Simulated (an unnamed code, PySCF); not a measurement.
# The cost of calculations on C5H7Cl

C5H7Cl (SMILES CC=CC=CCl) has 13 atoms, and is taken here as neutral and with spin multiplicity 1. A run at the CCSD(T)/def2-SVP level (123 basis functions) finished in 48 s in the unnamed code, on 2 threads of an Intel Xeon at 2.5 GHz (Skylake/Cascade Lake).

Neighbour distances: C–Cl 1.72 Å, C–C 1.33 to 1.49 Å, C–H 1.08 to 1.09 Å. TDDFT calculations with polarisability, computed with PySCF 2.14.0 (with in-house routines). Settings: density fitting. Hardware for each run: 1 thread of an Arm Neoverse V1.
- BP86 (MINI, 41 functions; 1 singlet; Tamm–Dancoff): lowest singlet excitation 4.83 eV, HOMO–LUMO gap 3.65 eV
- PBE0 (def2-SVPD, 183 functions; 6 singlets and 2 triplets): lowest singlet excitation 5.35 eV, HOMO–LUMO gap 5.56 eV

Another geometry was used too. Neighbour distances: C–Cl 1.74 Å, C–C 1.34 to 1.50 Å, C–H 1.09 to 1.10 Å. Single points, run with the unnamed code. Hardware for each run: 2 threads of an Intel Xeon at 2.5 GHz (Skylake/Cascade Lake).
- MP2 (def2-TZVPP, 295 functions; 10 frozen orbitals): 34 s; energy −653.96808 hartree, correlation energy −1.00625 hartree
- CCSD(T) (def2-SVP, 123 functions; 10 frozen orbitals): 48 s; energy −653.49106 hartree, correlation energy −0.90139 hartree

No cost ratio is given, since the runs differ in settings.

Neighbour distances: C–Cl 1.72 Å, C–C 1.33 to 1.49 Å, C–H 1.08 to 1.09 Å. Single point, computed with the unnamed code. Settings: def2-SVP (123 functions); no search from other starts. r²SCAN-D4 took 8.8 s on 2 threads of an Intel Xeon at 2.5 GHz (Skylake/Cascade Lake). Result: energy −654.47012 hartree, HOMO–LUMO gap 4.01 eV.

The CCSD(T)/def2-SVP run was launched with `dft run input.yaml --threads 2 --pin off --max-ram 5220MiB --events-out events.jsonl --progress --plain --runs-dir runs`.

Times are wall-clock times, each measured once on a host shared with other jobs, which makes it rough. The unnamed code was a development build of December 2026, and later builds may differ in speed. Unless noted, its times include a search for a lower state from other starts. Results belong to these settings; their convergence is not shown here.
